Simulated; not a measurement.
# Si2SeCl6: results and run times by method

Si2SeCl6 has 9 atoms, and is taken here with a charge of +1 and with spin multiplicity 2. A run at the PBE0-D4/def2-SVP level (176 basis functions) took 10 s, on 4 threads of an Arm Neoverse V2.

Neighbour distances: Si–Se 2.27 Å, Si–Cl 2.05 Å. Single points, computed with an electronic-structure code. Settings: def2-SVP (176 functions); unrestricted; no search from other starts. Each run used 4 threads of an Arm Neoverse V2.
- PBE-D4 (started from an earlier run): 6.0 s; energy −5738.66199 hartree
- PBE0-D4: 10 s; energy −5739.00433 hartree
- ωB97X-V (started from an earlier run): 23 s; energy −5739.68201 hartree

No ratio to PBE-D4 is drawn for PBE0-D4 or ωB97X-V, because of different settings or a start from an earlier run.

The PBE0-D4 run was launched with `dft run in.yaml --threads 4 --pin off --events-out ev --progress --plain --max-ram 4787MiB`.

Each time is the wall time of a single run on a host shared with other jobs, which makes it rough. The times of the program are those of a development build of December 2026. Results belong to these settings; their convergence is not shown here.
